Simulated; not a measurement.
# C2H9NOSi: results and run times by method

C2H9NOSi (SMILES COC(N)[SiH3]) has 14 atoms, and is taken here as neutral and with spin multiplicity 1. A run at the CCSD(T)/def2-TZVPP level (292 basis functions) finished in 5.7 min, on 4 threads of an Arm Neoverse V1. Every run below took under ten minutes.

Neighbour distances include: Si–C 1.90 Å, C–O 1.41 Å, C–N 1.45 Å, Si–H 1.49 Å. Single points, run with an electronic-structure code. Each one ran with 4 threads of an Arm Neoverse V1.

| Method | Basis | Energy (hartree) | Correlation energy (hartree) | HOMO–LUMO gap (eV) | Dipole (D) | Wall time | Notes |
| --- | --- | --- | --- | --- | --- | --- | --- |
| PBE-D4 | def2-TZVPP (292 functions) | −500.75660 | – | 5.42 | 1.64 | 3.1 s | also forces |
| r²SCAN-D4 | def2-TZVPP (292 functions) | −501.01557 | – | 6.19 | 1.66 | 6.5 s | also forces |
| PBE0-D4 | def2-TZVPP (292 functions) | −500.80184 | – | 7.59 | – | 3.8 s |  |
| ωB97M-V | def2-TZVPP (292 functions) | −501.04132 | – | 11.41 | 1.65 | 15 s | also forces |
| ωB97X-V | def2-TZVPP (292 functions) | −501.05137 | – | 11.89 | – | 10 s |  |
| B2PLYP | def2-TZVPP (292 functions) | −500.86757 | – | – | – | 7.5 s | 9 frozen orbitals |
| MP2 | def2-QZVPP (568 functions) | −500.30009 | −0.99655 | – | – | 37 s | 9 frozen orbitals |
| CCSD(T) | def2-TZVPP (292 functions) | −500.30331 | −1.01898 | – | – | 5.7 min | 9 frozen orbitals |

At the same numerical settings on the same kind of machine, r²SCAN-D4/def2-TZVPP took about 2.1 times as long as PBE-D4/def2-TZVPP, and ωB97M-V/def2-TZVPP about 4.9 times. No ratio to PBE-D4/def2-TZVPP is drawn for the other higher levels, since the runs differ in settings.

The CCSD(T)/def2-TZVPP run was launched with `dft run in.yaml --threads 4 --pin off --events-out ev --progress --plain --max-ram 10444MiB`.

Each time is the wall time of a single run on a host shared with other jobs, which makes it rough. The times of the program are those of a development build of December 2026. Unless noted, its times include a search for a lower state from other starts. Results belong to these settings; their convergence is not shown here.
